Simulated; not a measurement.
C7H14O: results and run times by method

C7H14O has 22 atoms, and is taken here with a charge of +1 and with spin multiplicity 2. A run at the RPA@HF/cc-pVDZ level (182 basis functions) needed 21 s, on 2 threads of an AMD EPYC 7R13 (Zen 3). Every run below took under a minute.

Neighbour distances: C–O 1.21 Å, C–C 1.51 to 1.53 Å, C–H 1.09 to 1.10 Å. Single point with forces, run with an electronic-structure code. Settings: cc-pVDZ (182 functions); unrestricted. r²SCANh-D3(BJ)-ATM took 20 s on 2 threads of an AMD EPYC 7R13 (Zen 3). Result: energy −349.88538 hartree.

Another geometry was used too. Neighbour distances: C–O 1.44 Å, C–C 1.43 to 1.80 Å, C–H 0.73 to 1.32 Å. The geometry need not be a minimum. Single point, run with an electronic-structure code. Settings: cc-pVDZ (182 functions); unrestricted; scalar-relativistic. RPA@HF (8 frozen orbitals) took 21 s on 2 threads of an AMD EPYC 7R13 (Zen 3). Result: energy −348.58368 hartree, correlation energy −1.34406 hartree.

The RPA@HF run was launched with:
    dft run in.yaml --threads 2 --pin off --events-out ev --progress --plain --max-ram 32768MiB --backend cpu

Each time is the wall time of a single run on a shared host, where other jobs can slow it. The program was a development build of December 2026, and later builds may differ in speed. Unless noted, its times include a search for a lower state from other starts. Results belong to these settings; their convergence is not shown here.
